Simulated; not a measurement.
# Timings for GaAs2: PBE, CCSD(T) and more

GaAs2 has 3 atoms, and is taken here as neutral and with spin multiplicity 4, which need not be its ground state. A run at the CCSD(T)/def2-SVP level (96 basis functions) needed 8.0 s, on 4 threads of an Arm Neoverse V1, building on an earlier run. Every run below took under ten seconds.

Neighbour distances: As–As 2.41 Å, Ga–As 2.45 Å. Single points, computed with an electronic-structure code. Settings: unrestricted; no search from other starts. Each run used 4 threads of an Arm Neoverse V1.

| Method | Basis | Energy (hartree) | Correlation energy (hartree) | Wall time | Notes |
| --- | --- | --- | --- | --- | --- |
| BLYP-D4 | def2-TZVP (144 functions) | −6396.77417 | – | 2.9 s | started from an earlier run |
| PBE-D4 | def2-TZVP (144 functions) | −6395.63867 | – | 2.6 s | started from an earlier run |
| r²SCAN-D4 | def2-TZVP (144 functions) | −6396.56229 | – | 7.0 s | started from an earlier run |
| HF | STO-3G (54 functions) | −6319.58699 | – | 3.5 s |  |
| BHLYP-D4 | def2-TZVP (144 functions) | −6396.53541 | – | 5.5 s | started from an earlier run |
| CAM-B3LYP-D4 | def2-TZVP (144 functions) | −6396.94151 | – | 6.0 s | started from an earlier run |
| PBE0-D4 | def2-TZVP (144 functions) | −6395.79815 | – | 5.5 s | started from an earlier run |
| B2PLYP | def2-TZVP (144 functions) | −6395.47879 | – | 6.5 s | 27 frozen orbitals; started from an earlier run |
| MP2 | def2-TZVP (144 functions) | −6392.33025 | −0.67806 | 5.5 s | 27 frozen orbitals; started from an earlier run |
| RPA@PBE | def2-TZVP (144 functions) | −6392.60755 | −1.02356 | 3.8 s | 27 frozen orbitals; started from an earlier run |
| CCSD(T) | def2-SVP (96 functions) | −6391.47669 | −0.63534 | 8.0 s | 27 frozen orbitals; started from an earlier run |

No ratio to PBE-D4/def2-TZVP is drawn for the higher levels, because of different settings or a start from an earlier run. ⟨S²⟩ of the unrestricted determinant reaches 4.20, against 3.75 for a pure spin state.

The CCSD(T)/def2-SVP run was launched with `dft run in.yaml --threads 4 --pin off --events-out ev --progress --plain --max-ram 3916MiB`.

Times are wall-clock times, each measured once on a shared host, where other jobs can slow it. The program was a development build of December 2026, and later builds may differ in speed. Results belong to these settings; their convergence is not shown here.
